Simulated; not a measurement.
# LaS: results and run times by method

The system is a crystal of composition LaS. A run at the HSE06 level (2 atoms, 6×6×6 k mesh) finished in 38 s, on 2 threads of an Arm Neoverse V2.

Cell: 2 atoms, space group P-6m2, edges of 3.974, 3.974 and 3.790 Å, angles of 90°, 90° and 120°, 25.92 Å³ per atom. Single points with forces, stress, populations and fields on a grid, run with an electronic-structure code. Settings: no spin polarisation. Each run used 2 threads of an Arm Neoverse V2.
- PBE (plane waves to 420 eV with PAW; 10×10×10 mesh; also bands on a path, DOS and Bader charges): 17 s; no gap, pressure 0.0 GPa
- r²SCAN (plane waves to 500 eV with PAW; 10×10×10 mesh): 8.2 s; no gap, pressure 0.3 GPa
- HSE06 (plane waves to 420 eV with PAW; 6×6×6 mesh): 38 s; no gap, pressure −0.9 GPa

No ratio to PBE is drawn for r²SCAN or HSE06, since the runs differ in settings.

Starting cell: 2 atoms, space group P-6m2, edges of 4.038, 4.038 and 3.828 Å, angles of 90°, 90° and 120°, 27.04 Å³ per atom. Relaxation at fixed volume, run with an electronic-structure code. Further output: fields on a grid. Settings: plane waves to 500 eV with PAW; a 10×10×10 k mesh; no spin polarisation. r²SCAN took 38 s on 2 threads of an Arm Neoverse V2. Result: no gap.

The HSE06 run was launched with `dft run input.yaml --threads 2 --pin off --max-ram 2662MiB --backend cpu --events-out ev --progress --plain --runs-dir out`.

Times are wall-clock times, each measured once on a shared host, where other jobs can slow it. The program was a development build of December 2026, and later builds may differ in speed. Results belong to these settings; their convergence is not shown here.
